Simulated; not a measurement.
# What HF and r²SCAN cost for C4H3ClF2O

C4H3ClF2O (SMILES O=CCC(F)=C(F)Cl) has 11 atoms, and is taken here as neutral and with spin multiplicity 1. A run at the r²SCAN-D4/def2-SVP level (131 basis functions) took 1.9 s, on 4 threads of an Arm Neoverse V1. Every run below took under ten seconds.

Neighbour distances include: C–Cl 1.71 Å, C–F 1.33 to 1.35 Å, C–O 1.19 Å, C–C 1.33 to 1.52 Å. Single points, computed with an electronic-structure code. Hardware for each run: 4 threads of an Arm Neoverse V1.
- r²SCAN-D4 (def2-SVP, 131 functions; no search from other starts): 1.9 s; energy −888.57384 hartree
- HF (STO-3G, 47 functions): 0.20 s; energy −875.78686 hartree

No ratio is drawn from the two times, since the runs differ in settings.

The r²SCAN-D4/def2-SVP run was launched with `dft run input.yaml --threads 4 --pin off --max-ram 7830MiB --events-out events.jsonl --progress --plain --runs-dir runs`.

Times are wall-clock times, each measured once on a shared host, where other jobs can slow it. The times of the program are those of a development build of December 2026. Unless noted, its times include a search for a lower state from other starts. The results hold for the settings shown, and need not be converged.
